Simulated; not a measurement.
# CH4N2Se: results and run times by method

CH4N2Se (SMILES NN.[C][Se]) has 8 atoms, and is taken here as neutral and with spin multiplicity 1. A run at the CCSD(T)/pcseg-1 level (89 basis functions) finished in 13 s, on 1 thread of an Intel Xeon at 2.7 GHz.

Neighbour distances: C–Se 1.67 Å, N–N 1.44 Å, N–H 1.02 to 1.05 Å. No bond of normal length joins N2H4 and CSe, which come within 1.79 Å. Single points, run with an electronic-structure code. Each one ran with 1 thread of an Intel Xeon at 2.7 GHz.

| Method | Basis | Energy (hartree) | Correlation energy (hartree) | Wall time | Notes |
| --- | --- | --- | --- | --- | --- |
| SVWN5 | cc-pVTZ (189 functions) | −2546.86290 | – | 3.9 s |  |
| revPBE-D4 | cc-pVTZ (189 functions) | −2551.30726 | – | 4.2 s |  |
| r²SCAN-D4 | cc-pVTZ (189 functions) | −2551.42663 | – | 11 s |  |
| LC-ωPBE | cc-pVTZ (189 functions) | −2551.07310 | – | 7.2 s |  |
| ωB97M-V | cc-pVTZ (189 functions) | −2551.32187 | – | 20 s |  |
| B2PLYP | cc-pVTZ (189 functions) | −2551.01024 | – | 14 s | 12 frozen orbitals |
| MP2 | cc-pVTZ (189 functions) | −2549.68796 | −0.82513 | 9.9 s | 12 frozen orbitals |
| CCSD(T) | pcseg-1 (89 functions) | −2549.08130 | −0.67150 | 13 s | 12 frozen orbitals |

At the same numerical settings on the same kind of machine, r²SCAN-D4/cc-pVTZ took about 2.7 times as long as SVWN5/cc-pVTZ, B2PLYP/cc-pVTZ about 3.5 times and MP2/cc-pVTZ about 2.5 times. No ratio to SVWN5/cc-pVTZ is drawn for LC-ωPBE/cc-pVTZ, ωB97M-V/cc-pVTZ or CCSD(T)/pcseg-1, because of different settings or possibly different loads on the hosts.

The CCSD(T)/pcseg-1 run was launched with `dft run job.yaml --threads 1 --pin off --max-ram 2610MiB --events-out events.jsonl --progress --plain --runs-dir runs`.

Times are wall-clock times, each measured once on a host shared with other jobs, which makes it rough. The program was a development build of December 2026, and later builds may differ in speed. Unless noted, its times include a search for a lower state from other starts. The results hold for the settings shown, and need not be converged.
